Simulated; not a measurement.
# The cost of calculations on C2H2Cl2

C2H2Cl2 (SMILES C#C.ClCl) has 6 atoms, and is taken here as neutral and with spin multiplicity 1. A run at the CCSD(T)/def2-TZVPPD level (210 basis functions) took 41 s, on 4 threads of an Arm Neoverse V1.

Neighbour distances: Cl–Cl 2.00 Å, C–C 1.20 Å, C–H 1.07 Å. No bond of normal length joins C2H2 and Cl2, which come within 3.04 Å. Single points, run with an electronic-structure code. Each run used 4 threads of an Arm Neoverse V1.

| Method | Basis | Energy (hartree) | Correlation energy (hartree) | HOMO–LUMO gap (eV) | Wall time | Notes |
| --- | --- | --- | --- | --- | --- | --- |
| PBE-D4 | def2-TZVPPD (210 functions) | −997.28387 | – | – | 1.3 s |  |
| revPBE-D4 | def2-TZVPPD (210 functions) | −997.58350 | – | – | 1.3 s |  |
| B97M-V | def2-TZVPPD (210 functions) | −997.51505 | – | – | 4.6 s |  |
| r²SCAN-D4 | def2-TZVPPD (210 functions) | −997.64309 | – | – | 2.5 s |  |
| HF | STO-3G (30 functions) | −984.96436 | – | – | 0.10 s |  |
| B3LYP-D4 | def2-TZVPPD (210 functions) | −997.79769 | – | – | 2.1 s |  |
| PBE0-D4 | def2-TZVPPD (210 functions) | −997.35470 | – | 5.66 | 1.8 s |  |
| ωB97M-V | def2-TZVPPD (210 functions) | −997.67737 | – | – | 5.0 s |  |
| B2PLYP | def2-TZVPPD (210 functions) | −997.43013 | – | – | 3.7 s | 12 frozen orbitals |
| MP2 | def2-QZVPPD (350 functions) | −996.61772 | −0.75473 | – | 11 s | 12 frozen orbitals |
| CCSD(T) | def2-TZVPPD (210 functions) | −996.61123 | −0.77658 | – | 41 s | 12 frozen orbitals |

On like hardware and at like settings, ωB97M-V/def2-TZVPPD took about 3.8 times as long as PBE-D4/def2-TZVPPD, B2PLYP/def2-TZVPPD about 2.8 times and CCSD(T)/def2-TZVPPD about 31 times. No ratio to PBE-D4/def2-TZVPPD is drawn for MP2/def2-QZVPPD, since the runs differ in settings.

Neighbour distances at the start: Cl–Cl 2.05 Å, C–C 1.22 Å, C–H 1.08 Å. No bond of normal length joins C2H2 and Cl2, which come within 3.00 Å. Geometry optimisations, run with an electronic-structure code.

| Method | Basis | Energy (hartree) | Dipole (D) | Wall time | Hardware |
| --- | --- | --- | --- | --- | --- |
| PBE-D4 | def2-SVP (74 functions) | −996.85566 | 0.10 | 2.7 s | 2 threads, Arm Neoverse V2 |
| r²SCAN-D4 | def2-TZVPP (174 functions) | −997.63579 | 0.01 | 42 s | 4 threads, Intel Xeon at 2.5 GHz (Skylake/Cascade Lake) |
| B3LYP-D4 | def2-TZVPP (174 functions) | −997.79110 | 0.09 | 29 s | 4 threads, Intel Xeon at 2.5 GHz (Skylake/Cascade Lake) |

No ratio to PBE-D4/def2-SVP is drawn for r²SCAN-D4/def2-TZVPP or B3LYP-D4/def2-TZVPP, since the runs differ in hardware and settings.

The CCSD(T)/def2-TZVPPD run was launched with `dft run in.yaml --threads 4 --pin off --events-out ev --progress --plain --max-ram 9574MiB`.

Each time is the wall time of a single run on a shared host, where other jobs can slow it. The program was a development build of December 2026, and later builds may differ in speed. Unless noted, its times include a search for a lower state from other starts. Results belong to these settings; their convergence is not shown here.
